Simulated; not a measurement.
# What LDA and CCSD(T) cost for CH5NSSi

CH5NSSi (SMILES NC1[SiH2]S1) has 9 atoms, and is taken here as neutral and with spin multiplicity 1. A run at the CCSD(T)/def2-TZVPP level (216 basis functions) needed 51 s, on 2 threads of an Intel Xeon 6975P-C (Granite Rapids). Every run below took under a minute.

Neighbour distances include: Si–S 2.08 Å, C–S 1.97 Å, Si–C 1.84 Å, C–N 1.40 Å. Single points, computed with an electronic-structure code. Each one ran with 2 threads of an Intel Xeon 6975P-C (Granite Rapids).

| Method | Basis | Energy (hartree) | Correlation energy (hartree) | HOMO–LUMO gap (eV) | Dipole (D) | Wall time | Notes |
| --- | --- | --- | --- | --- | --- | --- | --- |
| LDA | def2-TZVPP (216 functions) | −780.25016 | – | 4.31 | – | 1.9 s |  |
| revPBE-D4 | def2-TZVPP (216 functions) | −783.46959 | – | 4.44 | – | 2.4 s |  |
| B97M-V | def2-TZVPP (216 functions) | −783.42205 | – | 4.94 | – | 9.5 s |  |
| r²SCAN-D4 | def2-TZVPP (216 functions) | −783.49950 | – | 4.94 | 1.55 | 6.0 s | also forces |
| BHLYP-D4 | def2-TZVPP (216 functions) | −783.54822 | – | 8.30 | – | 4.1 s |  |
| HSE06-D4 | def2-TZVPP (216 functions) | −783.21994 | – | 5.64 | – | 3.9 s |  |
| PBE0-D4 | def2-TZVPP (216 functions) | −783.23942 | – | 6.41 | – | 3.9 s |  |
| PBE-QIDH | def2-TZVPP (216 functions) | −783.04606 | – | – | – | 8.0 s | 12 frozen orbitals |
| MP2 | def2-QZVPP (404 functions) | −782.49015 | −0.72862 | – | – | 28 s | 12 frozen orbitals |
| RPA@PBE | def2-TZVPP (216 functions) | −782.82086 | −1.13597 | – | – | 7.0 s | 12 frozen orbitals |
| CCSD(T) | def2-TZVPP (216 functions) | −782.48743 | −0.75053 | – | – | 51 s | 12 frozen orbitals |

On like hardware and at like settings, PBE-QIDH/def2-TZVPP took about 4.3 times as long as LDA/def2-TZVPP, RPA@PBE/def2-TZVPP about 3.8 times and CCSD(T)/def2-TZVPP about 27 times. No ratio to LDA/def2-TZVPP is drawn for r²SCAN-D4/def2-TZVPP or MP2/def2-QZVPP, since the runs differ in settings.

The CCSD(T)/def2-TZVPP run was launched with `dft run in.yaml --threads 2 --pin off --events-out ev --progress --plain --max-ram 4352MiB`.

Each time is the wall time of a single run on a shared host, where other jobs can slow it. The program was a development build of December 2026, and later builds may differ in speed. Unless noted, its times include a search for a lower state from other starts. The results hold for the settings shown, and need not be converged.
